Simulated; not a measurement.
# SrGa2Te4: results and run times by method

The system is a crystal of composition SrGa2Te4. A relaxation of cell and atoms at the r²SCAN+rVV10 level (7 atoms, 6×6×6 k mesh) finished in 1.8 min, on 4 threads of an Arm Neoverse V2. Every run below took under ten minutes.

Starting cell: 7 atoms, space group R-3m, edges of 14.739 Å, angles of 16.9°, 33.59 Å³ per atom. Relaxation of cell and atoms, run with an electronic-structure code. Settings: plane waves to 500 eV with PAW; a 6×6×6 k mesh; no spin polarisation. r²SCAN+rVV10 took 1.8 min on 4 threads of an Arm Neoverse V2. Result: relaxed volume 34.11 Å³/atom, no gap.

Starting cell: 7 atoms, space group P1, edges of 14.471, 14.540 and 14.538 Å, angles of 17.1°, 17° and 17°, 32.69 Å³ per atom. Relaxation of cell and atoms, computed with an electronic-structure code. Further output: fields on a grid. Settings: plane waves to 420 eV with PAW; a 6×6×6 k mesh; no spin polarisation. PBEsol took 5.4 min on 4 threads of an Arm Neoverse V2. Result: relaxed volume 33.58 Å³/atom, no gap.

The r²SCAN+rVV10 run was launched with `dft run input.yaml --threads 4 --pin off --max-ram 4608MiB --backend cpu --events-out ev --progress --plain --runs-dir out`.

Times are wall-clock times, each measured once on a host shared with other jobs, which makes it rough. The program was a development build of December 2026, and later builds may differ in speed. Results belong to these settings; their convergence is not shown here.
